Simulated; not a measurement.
The cost of calculations on C5H8

C5H8 (SMILES CC12CC1C2) has 13 atoms, and is taken here as neutral and with spin multiplicity 1. A run at the r²SCAN-D4/def2-SVP level (110 basis functions) finished in 0.94 s, on 2 threads of an Intel Xeon 6975P-C (Granite Rapids).

Neighbour distances: C–C 1.48 to 1.50 Å, C–H 1.07 to 1.09 Å. Single points, run with an electronic-structure code. Hardware for each run: 2 threads of an Intel Xeon 6975P-C (Granite Rapids).

Method     Basis                     Energy (hartree)  HOMO–LUMO gap (eV)  Wall time  Notes
r²SCAN-D4  def2-SVP (110 functions)  −195.00121        7.44                0.94 s     no search from other starts
HF         STO-3G (33 functions)     −191.58579        –                   0.14 s

No cost ratio is given, since the runs differ in settings.

The r²SCAN-D4/def2-SVP run was launched with:
    dft run input.yaml --threads 2 --pin off --max-ram 5220MiB --events-out events.jsonl --progress --plain --runs-dir runs

Each time is the wall time of a single run on a shared host, where other jobs can slow it. The program was a development build of December 2026, and later builds may differ in speed. Unless noted, its times include a search for a lower state from other starts. The results hold for the settings shown, and need not be converged.
